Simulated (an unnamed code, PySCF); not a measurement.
# What r²SCAN and CCSD(T) cost for C2H4N2SSi

C2H4N2SSi (SMILES [SiH3]c1cnns1) has 10 atoms, and is taken here as neutral and with spin multiplicity 1. A run at the CCSD(T)/def2-SVP level (112 basis functions) took 13 s in the unnamed code, on 2 threads of an Intel Xeon at 2.7 GHz.

Neighbour distances include: N–S 1.80 Å, C–S 1.71 Å, Si–C 1.88 Å, N–N 1.27 Å. Single points, computed with the unnamed code. Hardware for each run: 2 threads of an Intel Xeon at 2.7 GHz.
- MP2 (def2-TZVPP, 264 functions; 14 frozen orbitals): 10 s; energy −874.47375 hartree, correlation energy −1.02507 hartree
- CCSD(T) (def2-SVP, 112 functions; 14 frozen orbitals): 13 s; energy −873.89011 hartree, correlation energy −0.90552 hartree

No cost ratio is given, since the runs differ in settings.

Another geometry was used too. Neighbour distances include: N–S 1.66 Å, C–S 1.72 Å, Si–C 1.88 Å, N–N 1.25 Å. NMR calculation with field gradients, run with PySCF 2.14.0 (with in-house routines). Settings: pcSseg-1 (136 functions); density fitting; PBE0. Result: mean C shielding 33.7 ppm, mean H shielding 25.89 ppm, HOMO–LUMO gap 5.74 eV.

Neighbour distances include: N–S 1.66 Å, C–S 1.72 Å, Si–C 1.88 Å, N–N 1.25 Å. Single point, computed with the unnamed code. Settings: def2-SVP (112 functions); no search from other starts. r²SCAN-D4 took 2.9 s on 2 threads of an Intel Xeon at 2.7 GHz. Result: energy −875.24588 hartree.

The CCSD(T)/def2-SVP run was launched with `dft run input.yaml --threads 2 --pin off --max-ram 4350MiB --events-out events.jsonl --progress --plain --runs-dir runs`.

Times are wall-clock times, each measured once on a host shared with other jobs, which makes it rough. The unnamed code was a development build of December 2026, and later builds may differ in speed. Unless noted, its times include a search for a lower state from other starts. Results belong to these settings; their convergence is not shown here.
